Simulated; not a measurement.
Timings for CH3AlF2O: SVWN5 and B2GP-PLYP

CH3AlF2O has 8 atoms, and is taken here with a charge of −1 and with spin multiplicity 2. A run at the B2GP-PLYP/6-31G* level (80 basis functions) needed 9.0 s, on 2 threads of an Arm Neoverse V1.

Neighbour distances include: Al–C 2.02 Å, C–F 1.38 Å, C–O 1.36 Å, Al–H 1.58 Å. Single point with forces, run with an electronic-structure code. Settings: x2c-TZVPPall (208 functions); unrestricted. SVWN5 took 3.6 s on 2 threads of an Arm Neoverse V1. Result: energy −554.86452 hartree.

Another geometry was used too. Neighbour distances include: Al–C 1.86 Å, C–F 1.27 Å, C–O 1.25 Å, Al–H 1.45 Å. The geometry need not be a minimum. Single point, computed with an electronic-structure code. Settings: 6-31G* (80 functions); unrestricted. B2GP-PLYP (9 frozen orbitals) took 9.0 s on 2 threads of an Arm Neoverse V1. Result: energy −556.60633 hartree.

The B2GP-PLYP/6-31G* run was launched with:
    dft run in.yaml --threads 2 --pin off --events-out ev --progress --plain --max-ram 4352MiB

Each time is the wall time of a single run on a shared host, where other jobs can slow it. The times of the program are those of a development build of December 2026. Unless noted, its times include a search for a lower state from other starts. Results belong to these settings; their convergence is not shown here.
